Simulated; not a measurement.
The cost of calculations on GaGeNH4O

GaGeNH4O has 8 atoms, and is taken here as neutral and with spin multiplicity 1. A run at the r²SCAN-D4/def2-SVP level (112 basis functions) finished in 2.1 s, on 2 threads of an Intel Xeon Platinum 8259CL (Cascade Lake).

Neighbour distances include: Ga–O 1.70 Å, Ge–N 1.82 Å, Ga–N 1.87 Å, Ge–H 1.64 Å. Single points, run with an electronic-structure code. Hardware for each run: 2 threads of an Intel Xeon Platinum 8259CL (Cascade Lake).

Method     Basis                     Energy (hartree)  HOMO–LUMO gap (eV)  Wall time  Notes
r²SCAN-D4  def2-SVP (112 functions)  −4133.57231       3.21                2.1 s      no search from other starts
HF         STO-3G (50 functions)     −4082.54694       –                   0.58 s

No ratio is drawn from the two times, since the runs differ in settings.

The r²SCAN-D4/def2-SVP run was launched with:
    dft run input.yaml --threads 2 --pin off --max-ram 4350MiB --events-out events.jsonl --progress --plain --runs-dir runs

Times are wall-clock times, each measured once on a shared host, where other jobs can slow it. The program was a development build of December 2026, and later builds may differ in speed. Unless noted, its times include a search for a lower state from other starts. The results hold for the settings shown, and need not be converged.
